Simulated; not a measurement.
# What PBE and CCSD(T) cost for NSe

NSe has 2 atoms, and is taken here as neutral and with spin multiplicity 4, which need not be its ground state. A run at the CCSD(T)/def2-QZVPP level (146 basis functions) took 62 s, on 1 thread of an Arm Neoverse V2. Every run below took under five minutes.

Neighbour distances: N–Se 1.86 Å. Single points, computed with an electronic-structure code. Settings: def2-QZVPP (146 functions). Each run used 1 thread of an Arm Neoverse V2.

| Method | Energy (hartree) | Correlation energy (hartree) | Wall time | Notes |
| --- | --- | --- | --- | --- |
| BLYP | −2456.25627 | – | 9.0 s | unrestricted |
| PBE | −2455.79832 | – | 8.5 s | unrestricted |
| B97M-V | −2455.76401 | – | 32 s | unrestricted |
| r²SCAN | −2456.17910 | – | 22 s | unrestricted |
| HF | −2454.26676 | – | 7.0 s | unrestricted |
| B3LYP | −2456.25337 | – | 8.0 s | unrestricted |
| PBE0 | −2455.86947 | – | 4.8 s | unrestricted |
| ωB97M-V | −2456.06175 | – | 16 s | unrestricted |
| B2PLYP | −2455.76531 | – | 10 s | 15 frozen orbitals; unrestricted |
| CCSD(T) | −2454.58484 | −0.33279 | 62 s | 15 frozen orbitals; restricted open-shell |

No ratio to PBE is drawn for the higher levels, because of different settings or searches for a lower state. The T1 diagnostic reaches 0.047, so coupled cluster is less dependable here than usual.

The CCSD(T) run was launched with `dft run in.yaml --threads 1 --pin off --events-out ev --progress --plain --max-ram 2393MiB`.

Each time is the wall time of a single run on a host shared with other jobs, which makes it rough. The times of the program are those of a development build of December 2026. Unless noted, its times include a search for a lower state from other starts. The results hold for the settings shown, and need not be converged.
